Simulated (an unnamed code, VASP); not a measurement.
# How long does HSE06 take for Cd5ZnSeS5?

The system is an interface cell of composition Cd5ZnSeS5. A run at the HSE06 level (12 atoms, 4×4×1 k mesh) needed 78 s in the unnamed code, on 7 threads of an Arm Neoverse V2.

Cell: 12 atoms, edges of 4.119, 4.119 and 17.248 Å, angles of 90°. Single points with forces, populations and analysis of states, run with the unnamed code. Settings: a 4×4×1 k mesh; no spin polarisation. Each run used 7 threads of an Arm Neoverse V2.
- r²SCAN (plane waves to 500 eV with PAW): 8.4 s; gap 1.53 eV, largest force 0.056 eV/Å
- HSE06 (plane waves to 420 eV with PAW): 78 s; gap 2.09 eV, largest force 0.044 eV/Å

No cost ratio is given, since the runs differ in settings.

The cell is the same as above. Single points with forces and stress, run with VASP 6.6.1. Settings: no spin polarisation. Hardware for each run: 1 MPI rank on an Intel Xeon.
- PBEsol (plane waves to 400 eV with PAW (Cd, S, Se, Zn); 6×6×1 mesh): gap 0.95 eV, largest force 0.028 eV/Å
- r²SCAN (plane waves to 440 eV with PAW (Cd, S, Se, Zn); 4×4×1 mesh): gap 1.53 eV, largest force 0.084 eV/Å

The HSE06 run was launched with `dft run in.yaml --threads 7 --pin off --max-ram 13300MiB --runs-dir r --events-out ev --progress --plain`.

Each time is the wall time of a single run on a host shared with other jobs, which makes it rough. The unnamed code was a development build of December 2026, and later builds may differ in speed. Gaps lie between the cell's highest filled and lowest empty level on the k mesh. Results belong to these settings; their convergence is not shown here.
